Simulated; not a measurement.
# Timings for SiHSe2F: r²SCAN, CCSD(T) and more

SiHSe2F (SMILES F[SiH]1[Se][Se]1) has 5 atoms, and is taken here as neutral and with spin multiplicity 1. A run at the CCSD(T)/def2-SVP level (101 basis functions) took 31 s, on 1 thread of an Intel Xeon at 2.5 GHz (Skylake/Cascade Lake). Every run below took under a minute.

Neighbour distances: Se–Se 2.51 Å, Si–Se 2.24 Å, Si–F 1.62 Å, Si–H 1.48 Å. Single points, run with an electronic-structure code. Each one ran with 1 thread of an Intel Xeon at 2.5 GHz (Skylake/Cascade Lake).
- PBE0 (def2-TZVPD, 206 functions; also forces): 33 s; energy −5192.43217 hartree, HOMO–LUMO gap 3.63 eV, dipole 1.19 D
- MP2 (def2-TZVPP, 183 functions; 24 frozen orbitals): 22 s; energy −5189.70203 hartree, correlation energy −0.89528 hartree
- CCSD(T) (def2-SVP, 101 functions; 24 frozen orbitals): 31 s; energy −5188.73886 hartree, correlation energy −0.76974 hartree

No ratio to PBE0/def2-TZVPD is drawn for MP2/def2-TZVPP or CCSD(T)/def2-SVP, since the runs differ in settings.

Another geometry was used too. Neighbour distances: Se–Se 2.44 Å, Si–Se 2.24 Å, Si–F 1.60 Å, Si–H 1.44 Å. Single point, run with an electronic-structure code. Settings: def2-SVP (101 functions); no search from other starts. r²SCAN-D4 took 5.7 s on 1 thread of an Intel Xeon at 2.5 GHz (Skylake/Cascade Lake). Result: energy −5192.31380 hartree.

The CCSD(T)/def2-SVP run was launched with `dft run input.yaml --threads 1 --pin off --max-ram 2610MiB --events-out events.jsonl --progress --plain --runs-dir runs`.

Times are wall-clock times, each measured once on a shared host, where other jobs can slow it. The times of the program are those of a development build of December 2026. Unless noted, its times include a search for a lower state from other starts. The results hold for the settings shown, and need not be converged.
